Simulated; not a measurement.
# EuAg2Al3 at 3 levels of theory: results, times and hardware

The system is a crystal of composition EuAg2Al3. A relaxation of cell and atoms at the r²SCAN level (6 atoms, 6×6×8 k mesh) needed 18 s, on 8 threads of an Intel Xeon 6975P-C (Granite Rapids). Every run below took under a minute.

Starting cell: 6 atoms, space group P6/mmm, edges of 5.580, 5.580 and 4.410 Å, angles of 90°, 90° and 120°, 19.82 Å³ per atom. Relaxations of cell and atoms, computed with an electronic-structure code. Further output: populations. Settings: a 6×6×8 k mesh; spin-polarised.

| Method | Basis | Relaxed volume (Å³/atom) | Gap (eV) | Net moment (μB) | Wall time | Hardware |
| --- | --- | --- | --- | --- | --- | --- |
| PBE | PAW, 420 eV | 19.95 | none | 6.97 | 18 s | 8 threads, Arm Neoverse V1 |
| PBEsol | PAW, 420 eV | 19.12 | none | 6.94 | 22 s | 8 threads, Arm Neoverse V1 |
| r²SCAN | PAW, 500 eV | 19.60 | none | 7.01 | 18 s | 8 threads, Intel Xeon 6975P-C (Granite Rapids) |

No ratio to PBE is drawn for r²SCAN, since the runs differ in hardware and settings.

The r²SCAN run was launched with `dft run input.yaml --threads 8 --pin off --max-ram 14336MiB --backend cpu --events-out ev --progress --plain --runs-dir out`.

Each time is the wall time of a single run on a host shared with other jobs, which makes it rough. The program was a development build of December 2026, and later builds may differ in speed. Some runs may not have reached the lowest state. The results hold for the settings shown, and need not be converged.
